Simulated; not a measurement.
# How long does CCSD(T) take for C5H5NSSi?

C5H5NSSi (SMILES N#Cc1sccc1[SiH3]) has 13 atoms, and is taken here as neutral and with spin multiplicity 1. A run at the CCSD(T)/def2-SVP level (145 basis functions) finished in 73 s, on 2 threads of an Intel Xeon at 2.5 GHz (Skylake/Cascade Lake). Every run below took under five minutes.

Neighbour distances include: C–S 1.71 to 1.73 Å, Si–C 1.88 Å, C–N 1.16 Å, C–C 1.37 to 1.42 Å. Single points, computed with an electronic-structure code. Each run used 2 threads of an Intel Xeon at 2.5 GHz (Skylake/Cascade Lake).
- MP2 (def2-TZVPP, 340 functions; 16 frozen orbitals): 43 s; energy −934.51111 hartree, correlation energy −1.26470 hartree
- CCSD(T) (def2-SVP, 145 functions; 16 frozen orbitals): 73 s; energy −933.85206 hartree, correlation energy −1.12579 hartree

No cost ratio is given, since the runs differ in settings.

Another geometry was used too. Neighbour distances include: C–S 1.71 to 1.74 Å, Si–C 1.89 Å, C–N 1.15 Å, C–C 1.36 to 1.41 Å. Single point, run with an electronic-structure code. Settings: def2-SVP (145 functions); no search from other starts. r²SCAN-D4 took 7.2 s on 2 threads of an Intel Xeon at 2.5 GHz (Skylake/Cascade Lake). Result: energy −935.35085 hartree, HOMO–LUMO gap 4.02 eV.

The CCSD(T)/def2-SVP run was launched with `dft run input.yaml --threads 2 --pin off --max-ram 5220MiB --events-out events.jsonl --progress --plain --runs-dir runs`.

Each time is the wall time of a single run on a host shared with other jobs, which makes it rough. The times of the program are those of a development build of December 2026. Unless noted, its times include a search for a lower state from other starts. Results belong to these settings; their convergence is not shown here.
